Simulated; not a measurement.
The cost of calculations on Al2SiH6

Al2SiH6 has 9 atoms, and is taken here as neutral and with spin multiplicity 1. A run at the r²SCAN-D4/def2-SVP level (84 basis functions) took 4.5 s, on 1 thread of an Intel Xeon at 2.5 GHz (Skylake/Cascade Lake).

Neighbour distances: Al–Si 2.45 to 2.53 Å, Al–Al 2.60 Å, Si–H 1.52 Å, Al–H 1.56 to 1.71 Å. Single points, computed with an electronic-structure code. Each run used 1 thread of an Intel Xeon at 2.5 GHz (Skylake/Cascade Lake).

Method     Basis                    Energy (hartree)  HOMO–LUMO gap (eV)  Wall time  Notes
r²SCAN-D4  def2-SVP (84 functions)  −777.50318        2.08                4.5 s      no search from other starts
HF         STO-3G (33 functions)    −766.89011        –                   0.52 s

No cost ratio is given, since the runs differ in settings.

The r²SCAN-D4/def2-SVP run was launched with:
    dft run input.yaml --threads 1 --pin off --max-ram 2610MiB --events-out events.jsonl --progress --plain --runs-dir runs

Times are wall-clock times, each measured once on a host shared with other jobs, which makes it rough. The times of the program are those of a development build of December 2026. Unless noted, its times include a search for a lower state from other starts. The results hold for the settings shown, and need not be converged.
